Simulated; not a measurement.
Timings for SiH4SeO: LDA, CCSD(T) and more

SiH4SeO (SMILES O[SiH2][SeH]) has 7 atoms, and is taken here as neutral and with spin multiplicity 1. A run at the CCSD(T)/def2-TZVPP level (177 basis functions) took 59 s, on 2 threads of an Arm Neoverse V1. Every run below took under five minutes.

Neighbour distances include: Si–Se 2.28 Å, Si–O 1.64 Å, Se–H 1.47 Å, Si–H 1.48 Å. Single points, run with an electronic-structure code. Each one ran with 2 threads of an Arm Neoverse V1.

Method     Basis                       Energy (hartree)  Correlation energy (hartree)  HOMO–LUMO gap (eV)  Dipole (D)  Wall time  Notes
LDA        def2-TZVPP (177 functions)  −2763.64272       –                             5.09                –           1.2 s
BLYP-D4    def2-TZVPP (177 functions)  −2768.81660       –                             5.00                –           2.0 s
B97M-V     def2-TZVPP (177 functions)  −2768.25443       –                             5.63                –           9.5 s
r²SCAN-D4  def2-TZVPP (177 functions)  −2768.71781       –                             5.73                1.52        5.5 s      also forces
HSE06-D4   def2-TZVPP (177 functions)  −2768.29938       –                             6.36                –           3.5 s
LC-ωPBE    def2-TZVPP (177 functions)  −2768.33040       –                             12.00               –           2.5 s
PBE0-D4    def2-TZVPP (177 functions)  −2768.30680       –                             7.14                –           2.8 s
B2PLYP     def2-TZVPP (177 functions)  −2768.24243       –                             –                   –           5.5 s      15 frozen orbitals
MP2        def2-QZVPP (336 functions)  −2767.12848       −0.97619                      –                   –           17 s       15 frozen orbitals
RPA@PBE    def2-TZVPP (177 functions)  −2767.07424       −1.02989                      –                   –           4.5 s      15 frozen orbitals
CCSD(T)    def2-TZVPP (177 functions)  −2766.78310       −0.69137                      –                   –           59 s       15 frozen orbitals

On like hardware and at like settings, B2PLYP/def2-TZVPP took about 4.4 times as long as LDA/def2-TZVPP, RPA@PBE/def2-TZVPP about 3.6 times and CCSD(T)/def2-TZVPP about 47 times. No ratio to LDA/def2-TZVPP is drawn for r²SCAN-D4/def2-TZVPP or MP2/def2-QZVPP, since the runs differ in settings.

The CCSD(T)/def2-TZVPP run was launched with:
    dft run in.yaml --threads 2 --pin off --events-out ev --progress --plain --max-ram 4352MiB

Each time is the wall time of a single run on a shared host, where other jobs can slow it. The times of the program are those of a development build of December 2026. Unless noted, its times include a search for a lower state from other starts. Results belong to these settings; their convergence is not shown here.
